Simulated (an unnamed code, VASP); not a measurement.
# What PBE and r²SCAN cost for Pb3S2

The system is a crystal of composition Pb3S2. A run at the r²SCAN level (5 atoms, 12×12×12 k mesh) needed 4.2 h in VASP, with 1 MPI rank on an Intel Xeon (Emerald Rapids).

Starting cell: 5 atoms, space group R-3m, edges of 10.747 Å, angles of 21°, 27.95 Å³ per atom. Relaxation of cell and atoms, run with the unnamed code. Settings: plane waves to 420 eV with PAW; a 12×12×12 k mesh; no spin polarisation; PBE. Result: relaxed volume 27.97 Å³/atom, no gap.

Another cell: 5 atoms, space group R-3m, edges of 10.818 Å, angles of 20.8°, 27.97 Å³ per atom. Single point with forces and stress, run with VASP 6.6.1. Settings: plane waves to 550 eV with PAW (Pb_d, S); a 12×12×12 k mesh; no spin polarisation. r²SCAN took 4.2 h with 1 MPI rank on an Intel Xeon (Emerald Rapids). Result: no gap, pressure −1.0 GPa, largest force 0.057 eV/Å.

The time of r²SCAN includes a first step with PBE, which took 88 min.

Each step of the r²SCAN run was launched with `mpirun -np 1 vasp_std > vasp.out`.

Each time is the wall time of a single run on a shared host, where other jobs can slow it. The unnamed code was a development build of December 2026. Results belong to these settings; their convergence is not shown here.
